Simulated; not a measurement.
# The cost of calculations on CH4BGaO2

CH4BGaO2 (SMILES [OH][Ga]1[BH]O[CH2]1) has 9 atoms, and is taken here as neutral and with spin multiplicity 3, which need not be its ground state. A run at the BHLYP-D4/aug-cc-pVTZ level (335 basis functions) took 18 s, on 4 threads of an Arm Neoverse V1. Every run below took under a minute.

Neighbour distances include: Ga–O 1.78 Å, Ga–C 2.05 Å, Ga–B 2.11 Å, C–O 1.46 Å. Single points, run with an electronic-structure code. Each run used 4 threads of an Arm Neoverse V1.

| Method | Basis | Energy (hartree) | Dipole (D) | Wall time | Notes |
| --- | --- | --- | --- | --- | --- |
| r²SCAN+rVV10 | def2-TZVPD (244 functions) | −2140.44926 | 2.33 | 45 s | unrestricted; also forces |
| BHLYP-D4 | aug-cc-pVTZ (335 functions) | −2140.55337 | – | 18 s | restricted open-shell |

No cost ratio is given, since the runs differ in settings.

The BHLYP-D4/aug-cc-pVTZ run was launched with `dft run in.yaml --threads 4 --pin off --events-out ev --progress --plain --max-ram 10444MiB`.

Times are wall-clock times, each measured once on a shared host, where other jobs can slow it. The times of the program are those of a development build of December 2026. Unless noted, its times include a search for a lower state from other starts. Results belong to these settings; their convergence is not shown here.
